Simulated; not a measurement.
# Timings for C2FZn: r²SCAN, CCSD(T) and more

C2FZn (SMILES FC#[C][Zn]) has 4 atoms, and is taken here as neutral and with spin multiplicity 2. A run at the CCSD(T)/def2-SVP level (73 basis functions) finished in 10 s, on 1 thread of an Arm Neoverse V2. Every run below took under a minute.

Neighbour distances: Zn–C 1.93 Å, C–F 1.27 Å, C–C 1.22 Å. Single points, computed with an electronic-structure code. Settings: unrestricted. Each one ran with 1 thread of an Arm Neoverse V2.

| Method | Basis | Energy (hartree) | Correlation energy (hartree) | Dipole (D) | Wall time | Notes |
| --- | --- | --- | --- | --- | --- | --- |
| PBE0 | def2-TZVPD (165 functions) | −1954.95106 | – | 1.29 | 12 s | also forces |
| MP2 | def2-TZVPP (157 functions) | −1954.28145 | −1.34693 | – | 14 s | 8 frozen orbitals |
| CCSD(T) | def2-SVP (73 functions) | −1953.25716 | −0.78310 | – | 10 s | 8 frozen orbitals |

No ratio to PBE0/def2-TZVPD is drawn for MP2/def2-TZVPP or CCSD(T)/def2-SVP, since the runs differ in settings.

Another geometry was used too. Neighbour distances: Zn–C 2.04 Å, C–F 1.30 Å, C–C 1.21 Å. Single point, computed with an electronic-structure code. Settings: def2-SVP (73 functions); unrestricted; no search from other starts. r²SCAN-D4 took 3.3 s on 1 thread of an Arm Neoverse V2. Result: energy −1954.80884 hartree.

The CCSD(T)/def2-SVP run was launched with `dft run input.yaml --threads 1 --pin off --max-ram 2610MiB --events-out events.jsonl --progress --plain --runs-dir runs`.

Each time is the wall time of a single run on a shared host, where other jobs can slow it. The program was a development build of December 2026, and later builds may differ in speed. Unless noted, its times include a search for a lower state from other starts. The results hold for the settings shown, and need not be converged.
